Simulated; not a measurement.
# The cost of calculations on GaSiPH3

GaSiPH3 (SMILES [SiH+]1[P][GaH2-]1) has 6 atoms, and is taken here as neutral and with spin multiplicity 2. A run at the r²SCAN-D4/def2-SVP level (83 basis functions) finished in 11 s, on 1 thread of an AMD EPYC (Zen 3). Every run below took under a minute.

Neighbour distances include: Ga–P 2.32 Å, Ga–Si 2.78 Å, Si–P 2.18 Å, Ga–H 1.59 to 1.61 Å. Single points, computed with an electronic-structure code. Settings: unrestricted. Hardware for each run: 1 thread of an AMD EPYC (Zen 3).
- r²SCAN-D4 (def2-SVP, 83 functions; no search from other starts): 11 s; energy −2556.92630 hartree
- HF (STO-3G, 39 functions): 28 s; energy −2525.17924 hartree

No cost ratio is given, since the runs differ in settings. ⟨S²⟩ of the unrestricted determinant reaches 1.74, against 0.75 for a pure spin state.

The r²SCAN-D4/def2-SVP run was launched with `dft run input.yaml --threads 1 --pin off --max-ram 2610MiB --events-out events.jsonl --progress --plain --runs-dir runs`.

Times are wall-clock times, each measured once on a host shared with other jobs, which makes it rough. The program was a development build of December 2026, and later builds may differ in speed. Unless noted, its times include a search for a lower state from other starts. Results belong to these settings; their convergence is not shown here.
